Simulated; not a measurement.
# C5HClF6O2Zn at 11 levels of theory: results, times and hardware

C5HClF6O2Zn (SMILES FC(F)(F)C1=CC(C(F)(F)F)=[O+][Zn-]([Cl])[O]1) has 16 atoms, and is taken here as neutral and with spin multiplicity 1. A run at the CCSD(T)/def2-TZVPP level (523 basis functions) needed 89 s, on one NVIDIA H100 GPU and 11 threads of an AMD EPYC 7R13 (Zen 3). Every run below took under five minutes.

Neighbour distances include: Zn–Cl 2.10 Å, Zn–O 1.94 Å, C–F 1.33 Å, C–O 1.26 Å. Single points, computed with an electronic-structure code. Each run used one NVIDIA H100 GPU and 11 threads of an AMD EPYC 7R13 (Zen 3).

| Method | Basis | Energy (hartree) | Correlation energy (hartree) | HOMO–LUMO gap (eV) | Dipole (D) | Wall time | Notes |
| --- | --- | --- | --- | --- | --- | --- | --- |
| BLYP-D4 | def2-TZVPP (523 functions) | −3180.76282 | – | 3.05 | – | 2.0 s |  |
| revPBE-D4 | def2-TZVPP (523 functions) | −3180.30497 | – | 3.09 | – | 1.9 s |  |
| B97M-V | def2-TZVPP (523 functions) | −3180.04804 | – | 3.64 | – | 2.6 s |  |
| r²SCAN-D4 | def2-TZVPP (523 functions) | −3180.32565 | – | 3.42 | 2.67 | 2.4 s | also forces |
| HSE06-D4 | def2-TZVPP (523 functions) | −3179.39348 | – | 4.43 | – | 2.2 s |  |
| LC-ωPBE | def2-TZVPP (523 functions) | −3179.86157 | – | 9.90 | – | 2.2 s |  |
| PBE0-D4 | def2-TZVPP (523 functions) | −3179.44281 | – | 5.20 | – | 2.0 s |  |
| PBE-QIDH | def2-TZVPP (523 functions) | −3178.97252 | – | – | – | 3.1 s | 27 frozen orbitals |
| MP2 | def2-QZVPP (941 functions) | −3177.88548 | −3.66874 | – | – | 6.0 s | 27 frozen orbitals |
| RPA@PBE | def2-TZVPP (523 functions) | −3178.86519 | −4.96690 | – | – | 3.5 s | 27 frozen orbitals |
| CCSD(T) | def2-TZVPP (523 functions) | −3177.60133 | −3.48072 | – | – | 89 s | 27 frozen orbitals |

No ratio to BLYP-D4/def2-TZVPP is drawn for the higher levels, because of different settings or a GPU on a shared host.

The CCSD(T)/def2-TZVPP run was launched with `dft run in.yaml --threads 11 --pin off --events-out ev --progress --plain --max-ram 120832MiB --backend cuda --devices 0, --max-vram 75GiB`.

Times are wall-clock times, each measured once on a shared host, where other jobs can slow it. The program was a development build of December 2026, and later builds may differ in speed. Unless noted, its times include a search for a lower state from other starts. Results belong to these settings; their convergence is not shown here.
